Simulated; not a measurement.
# C2H3BS: results and run times by method

C2H3BS (SMILES BC#CS) has 7 atoms, and is taken here as neutral and with spin multiplicity 1. A run at the CCSD(T)/def2-TZVPP level (177 basis functions) needed 25 s, on 2 threads of an Arm Neoverse V2. Every run below took under a minute.

Neighbour distances include: C–S 1.65 Å, C–C 1.22 Å, B–C 1.48 Å, S–H 1.35 Å. Single points, computed with an electronic-structure code. Settings: def2-TZVPP (177 functions). Each one ran with 2 threads of an Arm Neoverse V2.
- PBE-D4: 1.4 s; energy −500.71900 hartree
- r²SCAN-D4: 2.9 s; energy −500.93872 hartree
- B3LYP-D4: 1.9 s; energy −501.06710 hartree
- PBE0-D4: 1.9 s; energy −500.75873 hartree, HOMO–LUMO gap 5.44 eV
- ωB97M-V: 6.0 s; energy −500.96014 hartree
- CCSD(T) (8 frozen orbitals): 25 s; energy −500.31050 hartree, correlation energy −0.63430 hartree

On like hardware and at like settings, r²SCAN-D4 took about 2.2 times as long as PBE-D4, ωB97M-V about 4.5 times and CCSD(T) about 19 times.

The CCSD(T) run was launched with `dft run in.yaml --threads 2 --pin off --events-out ev --progress --plain --max-ram 4352MiB`.

Each time is the wall time of a single run on a shared host, where other jobs can slow it. The program was a development build of December 2026, and later builds may differ in speed. Unless noted, its times include a search for a lower state from other starts. The results hold for the settings shown, and need not be converged.
